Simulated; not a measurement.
# The cost of calculations on C11H12OOs

C11H12OOs has 25 atoms, and is taken here with a charge of +1 and with spin multiplicity 2. A run at the RPA@PBE/def2-TZVP level (484 basis functions) finished in 14 s, on one NVIDIA H100 GPU and 2 threads of an AMD EPYC 7R13 (Zen 3), building on an earlier run. Every run below took under a minute.

Neighbour distances include: Os–C 2.19 to 2.26 Å, C–O 1.42 Å, C–C 1.43 to 1.50 Å, O–H 0.97 Å. Single points, computed with an electronic-structure code. Settings: def2-TZVP (484 functions); unrestricted; no search from other starts; core potential; started from an earlier run. Each one ran with one NVIDIA H100 GPU and 2 threads of an AMD EPYC 7R13 (Zen 3).
- PBE-D4 (density fitting; also forces): 12 s; energy −591.73538 hartree
- r²SCAN-D4 (density fitting): 9.5 s; energy −592.06329 hartree
- PBE0-D4 (density fitting): 13 s; energy −591.72360 hartree
- MP2 (12 frozen orbitals): 9.5 s; energy −590.69344 hartree, correlation energy −2.46638 hartree
- RPA@PBE (12 frozen orbitals): 14 s; energy −591.78104 hartree, correlation energy −3.70277 hartree

No ratio to PBE-D4 is drawn for the higher levels, since the runs differ in settings.

The RPA@PBE run was launched with `dft run in.yaml --threads 2 --pin off --events-out ev --progress --plain --max-ram 32768MiB --backend cuda --devices 0, --max-vram 18GiB`.

Times are wall-clock times, each measured once on a shared host, where other jobs can slow it. Other jobs may have used the GPU too. The times of the program are those of a development build of December 2026. Results belong to these settings; their convergence is not shown here.
